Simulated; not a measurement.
# How long does MP2 take for Zr3O5?

Zr3O5 has 8 atoms, and is taken here as neutral and with spin multiplicity 3, which need not be its ground state. A run at the MP2/def2-TZVP level (275 basis functions) took 57 s, on 4 threads of an Intel Xeon at 2.5 GHz, building on an earlier run.

Neighbour distances: Zr–Zr 3.52 to 3.66 Å, Zr–O 1.75 to 1.99 Å. Single points, computed with an electronic-structure code. Settings: def2-TZVP (275 functions); unrestricted; no search from other starts; core potential; started from an earlier run. Each run used 4 threads of an Intel Xeon at 2.5 GHz.

| Method | Energy (hartree) | Correlation energy (hartree) | Wall time | Notes |
| --- | --- | --- | --- | --- |
| LDA | −514.89565 | – | 15 s |  |
| PBE-D4 | −517.52614 | – | 25 s |  |
| r²SCAN-D4 | −517.74522 | – | 99 s |  |
| BHLYP-D4 | −517.36763 | – | 73 s |  |
| PBE0-D4 | −517.40063 | – | 62 s |  |
| ωB97M-V | −517.48289 | – | 3.1 min |  |
| MP2 | −516.53812 | −2.09879 | 57 s | 5 frozen orbitals |

No ratio to PBE-D4 is drawn for the higher levels, because of a start from an earlier run.

The MP2 run was launched with `dft run in.yaml --threads 4 --pin off --events-out ev --progress --plain --max-ram 8704MiB`.

Each time is the wall time of a single run on a shared host, where other jobs can slow it. The times of the program are those of a development build of December 2026. Results belong to these settings; their convergence is not shown here.
